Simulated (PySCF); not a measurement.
# How long does PBE0 take for C8H8Os?

C8H8Os has 17 atoms, and is taken here as neutral and with spin multiplicity 3, which need not be its ground state. A run at the PBE0 level (184 basis functions) needed 69 s in PySCF, on 4 threads of an Intel Xeon 6975P-C (Granite Rapids), building on an earlier run. Every run below took under five minutes.

Neighbour distances: Os–C 2.16 to 2.21 Å, C–C 1.27 Å, C–H 1.08 to 1.09 Å. Single points with forces, computed with PySCF 2.14.0. Settings: Os def2-SVP with ECP60, C def2-SVP, H def2-SVP (184 functions); unrestricted; density fitting; started from an earlier run. Each one ran with 4 threads of an Intel Xeon 6975P-C (Granite Rapids).

| Method | Energy (hartree) | Dipole (D) | Wall time |
| --- | --- | --- | --- |
| CAM-B3LYP | −399.55496 | 0.70 | 1.7 min |
| PBE0 | −399.42904 | 0.70 | 69 s |
| TPSSh | −399.85112 | 0.68 | 86 s |

No ratio to CAM-B3LYP is drawn for PBE0 or TPSSh, because of a start from an earlier run.

The PBE0 run was launched with `OMP_NUM_THREADS=4 python run.py`.

Each time is the wall time of a single run on a shared host, where other jobs can slow it. Results belong to these settings; their convergence is not shown here.
